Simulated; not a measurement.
# Timings for TaNH3OF3: HF and B3LYP

TaNH3OF3 has 9 atoms, and is taken here as neutral and with spin multiplicity 1. A geometry optimisation at the B3LYP/def2-SVP level (117 basis functions) finished in 89 s, on 2 threads of an Intel Xeon Platinum 8259CL (Cascade Lake). Every run below took under five minutes.

Neighbour distances at the start include: Ta–F 1.93 Å, Ta–O 2.02 Å, Ta–N 2.16 Å, O–H 1.01 Å. Geometry optimisation, computed with an electronic-structure code. Settings: def2-SVP (117 functions); core potential. B3LYP took 89 s on 2 threads of an Intel Xeon Platinum 8259CL (Cascade Lake). Result: energy −488.32004 hartree, dipole 4.40 D.

Neighbour distances at the start include: Ta–F 1.93 Å, Ta–O 2.02 Å, Ta–N 2.16 Å, O–H 1.01 Å. Geometry optimisation, run with an electronic-structure code. Settings: def2-SVP (117 functions); core potential. HF took 21 s on 2 threads of an Arm Neoverse V1. Result: energy −485.70654 hartree, dipole 4.64 D.

The B3LYP run was launched with `dft run input.yaml --threads 2 --pin off --max-ram 3072MiB --backend cpu --events-out ev --progress --plain --runs-dir out`.

Each time is the wall time of a single run on a shared host, where other jobs can slow it. The program was a development build of December 2026, and later builds may differ in speed. Unless noted, its times include a search for a lower state from other starts. Results belong to these settings; their convergence is not shown here.
